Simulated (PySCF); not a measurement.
C3H2F3OS: results and run times by method

C3H2F3OS (SMILES FC(F)(F)OC=C[S-]) has 10 atoms, and is taken here with a charge of −1 and with spin multiplicity 1. An NMR calculation at the PBE0/pcSseg-1 level (153 basis functions) took 14 s in PySCF, on 1 thread of an Arm Neoverse V2. Every run below took under a minute.

Neighbour distances include: C–S 1.68 Å, C–F 1.35 to 1.38 Å, C–O 1.28 to 1.45 Å, C–C 1.35 Å. NMR calculations, computed with PySCF 2.14.0 (with in-house routines). Settings: density fitting. Each run used 1 thread of an Arm Neoverse V2.

Method   Basis                      Mean C shielding (ppm)  Mean H shielding (ppm)  HOMO–LUMO gap (eV)  Wall time  Notes
LC-ωPBE  def2-SVPD (195 functions)  61.8                    24.81                   8.96                31 s
PBE0     pcSseg-1 (153 functions)   46.3                    24.82                   5.70                14 s       also field gradients

No cost ratio is given, since the runs differ in settings.

Each time is the wall time of a single run on a shared host, where other jobs can slow it. The results hold for the settings shown, and need not be converged.
